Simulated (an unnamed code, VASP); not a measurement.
# The cost of calculations on Na3CuO2

The system is a periodic cell of composition Na3CuO2. A run at the r²SCAN level (24 atoms, 3×3×5 k mesh) took 2.0 min in the unnamed code, on 1 thread of an Arm Neoverse V2.

Cell: 24 atoms, space group P4_2/mnm, edges of 9.364, 9.364 and 4.530 Å, angles of 90°, 16.55 Å³ per atom. Single points with forces and stress, run with the unnamed code. Settings: no spin polarisation.
- PBE (plane waves to 420 eV with PAW; 2×2×4 mesh): 23 s on 1 thread of an AMD EPYC 7B13 (Zen 3); gap 1.42 eV, pressure 2.6 GPa, largest force 0.172 eV/Å
- r²SCAN (plane waves to 500 eV with PAW; 3×3×5 mesh; also populations, fields on a grid and field gradients): 2.0 min on 1 thread of an Arm Neoverse V2; gap 1.78 eV, pressure 0.3 GPa, largest force 0.094 eV/Å

No cost ratio is given, since the runs differ in hardware and settings.

The cell is the same as above. Single point with forces, stress and field gradients, run with VASP 6.6.1. Settings: plane waves to 580 eV with PAW (Cu, Na_pv, O); a 3×3×5 k mesh; no spin polarisation. r²SCAN result: gap 1.77 eV, pressure 0.4 GPa, largest force 0.083 eV/Å.

The r²SCAN (unnamed code) run was launched with `dft run input.yaml --threads 1 --pin off --max-ram 2560MiB --backend cpu --events-out ev --progress --plain --runs-dir out`.

Each time is the wall time of a single run on a host shared with other jobs, which makes it rough. The unnamed code was a development build of December 2026, and later builds may differ in speed. Gaps are read on the k mesh, which can miss the band edges. The results hold for the settings shown, and need not be converged.
